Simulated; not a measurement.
# The cost of calculations on InSi2H6F

InSi2H6F (SMILES [F][In]([SiH3])[SiH3]) has 10 atoms, and is taken here as neutral and with spin multiplicity 1. A run at the CCSD(T)/def2-SVP level (106 basis functions) needed 11 s, on 2 threads of an Intel Xeon Platinum 8259CL (Cascade Lake).

Neighbour distances: In–Si 2.58 Å, In–F 1.98 Å, Si–H 1.49 to 1.50 Å. Single points, computed with an electronic-structure code. Settings: core potential. Hardware for each run: 2 threads of an Intel Xeon Platinum 8259CL (Cascade Lake).

| Method | Basis | Energy (hartree) | Correlation energy (hartree) | Wall time | Notes |
| --- | --- | --- | --- | --- | --- |
| MP2 | def2-TZVPP (249 functions) | −870.89781 | −0.79338 | 8.4 s | 15 frozen orbitals |
| CCSD(T) | def2-SVP (106 functions) | −870.31117 | −0.54650 | 11 s | 15 frozen orbitals |

No cost ratio is given, since the runs differ in settings.

Another geometry was used too. Neighbour distances: In–Si 2.64 Å, In–F 2.05 Å, Si–H 1.47 to 1.48 Å. Single point, computed with an electronic-structure code. Settings: def2-SVP (106 functions); no search from other starts; core potential. r²SCAN-D4 took 2.0 s on 2 threads of an Intel Xeon Platinum 8259CL (Cascade Lake). Result: energy −872.29187 hartree, HOMO–LUMO gap 3.66 eV.

The CCSD(T)/def2-SVP run was launched with `dft run input.yaml --threads 2 --pin off --max-ram 4350MiB --events-out events.jsonl --progress --plain --runs-dir runs`.

Each time is the wall time of a single run on a shared host, where other jobs can slow it. The program was a development build of December 2026, and later builds may differ in speed. Unless noted, its times include a search for a lower state from other starts. The results hold for the settings shown, and need not be converged.
